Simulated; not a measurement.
What PBEsol and HSE06 cost for Mg32AsSe31

The system is a supercell of composition Mg32AsSe31 with a charge of +1 per cell. A run at the HSE06 level (64 atoms, 1×1×1 shifted k mesh) needed 95 s, on one NVIDIA GB300 GPU and 8 threads of an Arm Neoverse V2. Every run below took under five minutes.

Cell: 64 atoms, edges of 10.899 Å, angles of 90°, 20.23 Å³ per atom. Single point with forces, populations and analysis of states, computed with an electronic-structure code. Settings: plane waves to 420 eV with PAW; a 1×1×1 shifted k mesh; spin-polarised; symmetry off. HSE06 took 95 s on one NVIDIA GB300 GPU and 8 threads of an Arm Neoverse V2. Result: largest force 0.233 eV/Å.

At one k point in this cell, the results of HSE06 may be off.

Starting cell: 64 atoms, edges of 10.899 Å, angles of 90°, 20.23 Å³ per atom. Its atoms' positions may differ from those above. Relaxation of the atoms, run with an electronic-structure code. Further output: populations. Settings: plane waves to 420 eV with PAW; a 1×1×1 shifted k mesh; spin-polarised; symmetry off. PBEsol took 11 s on one NVIDIA GB300 GPU and 8 threads of an Arm Neoverse V2. Result: gap 0.32 eV, net moment 2.00 μB.

The HSE06 run was launched with:
    dft run in.yaml --threads 8 --pin off --max-ram 118750MiB --runs-dir r --events-out ev --progress --plain --backend cuda --devices 0,

Each time is the wall time of a single run on a host shared with other jobs, which makes it rough. Other jobs may have used the GPU too. The program was a development build of December 2026, and later builds may differ in speed. With spin, its times can include a search for a lower state. Gaps lie between the cell's highest filled and lowest empty level on the k mesh. Results belong to these settings; their convergence is not shown here.
